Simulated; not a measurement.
# Timings for C2H7BOS: LDA and r²SCAN50

C2H7BOS has 12 atoms, and is taken here with a charge of −1 and with spin multiplicity 2. A run at the r²SCAN50/ANO-RCC-VTZP level (252 basis functions) needed 35 s, on 4 threads of an AMD EPYC 9B14. Every run below took under a minute.

Neighbour distances include: B–S 1.83 Å, C–O 1.41 Å, B–O 1.35 Å, B–C 1.57 Å. Single points, run with an electronic-structure code. Settings: unrestricted. Hardware for each run: 4 threads of an AMD EPYC 9B14.
- LDA (6-31G*, 88 functions; also forces): 3.3 s; energy −575.68935 hartree
- r²SCAN50 (ANO-RCC-VTZP, 252 functions): 35 s; energy −579.83891 hartree

No ratio is drawn from the two times, since the runs differ in settings.

The r²SCAN50/ANO-RCC-VTZP run was launched with `dft run in.yaml --threads 4 --pin off --events-out ev --progress --plain --max-ram 10444MiB`.

Times are wall-clock times, each measured once on a shared host, where other jobs can slow it. The times of the program are those of a development build of December 2026. Unless noted, its times include a search for a lower state from other starts. The results hold for the settings shown, and need not be converged.
